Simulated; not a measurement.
# C4H6N2OS2: results and run times by method

C4H6N2OS2 (SMILES CSc1nc(CS)no1) has 15 atoms, and is taken here as neutral and with spin multiplicity 1. A run at the r²SCAN-D4/def2-SVP level (164 basis functions) needed 3.3 s, on 4 threads of an Arm Neoverse V1.

Neighbour distances include: C–S 1.71 to 1.83 Å, N–O 1.37 Å, C–O 1.34 Å, C–N 1.30 to 1.36 Å. Single points, run with an electronic-structure code. Each run used 4 threads of an Arm Neoverse V1.

| Method | Basis | Energy (hartree) | Wall time | Notes |
| --- | --- | --- | --- | --- |
| r²SCAN-D4 | def2-SVP (164 functions) | −1136.36348 | 3.3 s | no search from other starts |
| HF | STO-3G (59 functions) | −1120.78056 | 0.32 s |  |

No ratio is drawn from the two times, since the runs differ in settings.

The r²SCAN-D4/def2-SVP run was launched with `dft run input.yaml --threads 4 --pin off --max-ram 7830MiB --events-out events.jsonl --progress --plain --runs-dir runs`.

Times are wall-clock times, each measured once on a shared host, where other jobs can slow it. The program was a development build of December 2026, and later builds may differ in speed. Unless noted, its times include a search for a lower state from other starts. The results hold for the settings shown, and need not be converged.
